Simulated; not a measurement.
GeSiO: results and run times by method

GeSiO has 3 atoms, and is taken here with a charge of +1 and with spin multiplicity 2. A run at the CCSDT(Q)/cc-pVDZ level (59 basis functions) needed 17 s, on one NVIDIA H100 GPU and 2 threads of an AMD EPYC 7R13 (Zen 3). Every run below took under a minute.

Neighbour distances: Ge–Si 2.31 Å, Ge–O 1.63 Å. Single points, computed with an electronic-structure code.

Method    Basis                    Energy (hartree)  Correlation energy (hartree)  Wall time  Hardware                                            Notes
PBE       cc-pVDZ (59 functions)   −2440.76849       –                             6.5 s      1 thread, AMD EPYC 7R13 (Zen 3)                     unrestricted
r²SCAN    cc-pVDZ (59 functions)   −2441.21347       –                             7.0 s      1 thread, AMD EPYC 7R13 (Zen 3)                     unrestricted
HF        cc-pVDZ (59 functions)   −2438.75205       –                             7.5 s      1 thread, AMD EPYC 7R13 (Zen 3)                     unrestricted
B3LYP     cc-pVDZ (59 functions)   −2441.35279       –                             4.4 s      1 thread, AMD EPYC 7R13 (Zen 3)                     unrestricted
PBE0      cc-pVDZ (59 functions)   −2440.82256       –                             4.1 s      1 thread, AMD EPYC 7R13 (Zen 3)                     unrestricted
ωB97M-V   cc-pVDZ (59 functions)   −2441.14026       –                             10 s       1 thread, AMD EPYC 7R13 (Zen 3)                     unrestricted
B2PLYP    cc-pVDZ (59 functions)   −2440.70322       –                             9.5 s      1 thread, AMD EPYC 7R13 (Zen 3)                     20 frozen orbitals; unrestricted
RPA@PBE   cc-pVDZ (59 functions)   −2439.24168       −0.55651                      8.5 s      1 thread, AMD EPYC 7R13 (Zen 3)                     20 frozen orbitals; unrestricted
CCSD(T)   cc-pVDZ (59 functions)   −2439.11205       −0.37722                      25 s       1 thread, AMD EPYC 7R13 (Zen 3)                     20 frozen orbitals; restricted open-shell
CCSD(T)   cc-pVTZ (107 functions)  −2439.29710       −0.45094                      54 s       1 × NVIDIA H100 + 2 threads, AMD EPYC 7R13 (Zen 3)  20 frozen orbitals; restricted open-shell; also forces
CCSDT(Q)  cc-pVDZ (59 functions)   −2439.11457       −0.37974                      17 s       1 × NVIDIA H100 + 2 threads, AMD EPYC 7R13 (Zen 3)  20 frozen orbitals; restricted open-shell

No ratio to PBE/cc-pVDZ is drawn for the higher levels, because of different hardware or settings or searches for a lower state. ⟨S²⟩ of the unrestricted determinant reaches 1.52, against 0.75 for a pure spin state. CCSDT(Q)/cc-pVDZ lies 2.52 millihartree below CCSD(T)/cc-pVDZ. The T1 diagnostic reaches 0.050, so coupled cluster is less dependable here than usual.

The CCSDT(Q)/cc-pVDZ run was launched with:
    dft run in.yaml --threads 2 --pin off --events-out ev --progress --plain --max-ram 16896MiB --backend cuda --devices 0, --max-vram 18GiB

Each time is the wall time of a single run on a host shared with other jobs, which makes it rough. Other jobs may have used the GPU too. The times of the program are those of a development build of December 2026. Unless noted, its times include a search for a lower state from other starts. The results hold for the settings shown, and need not be converged.
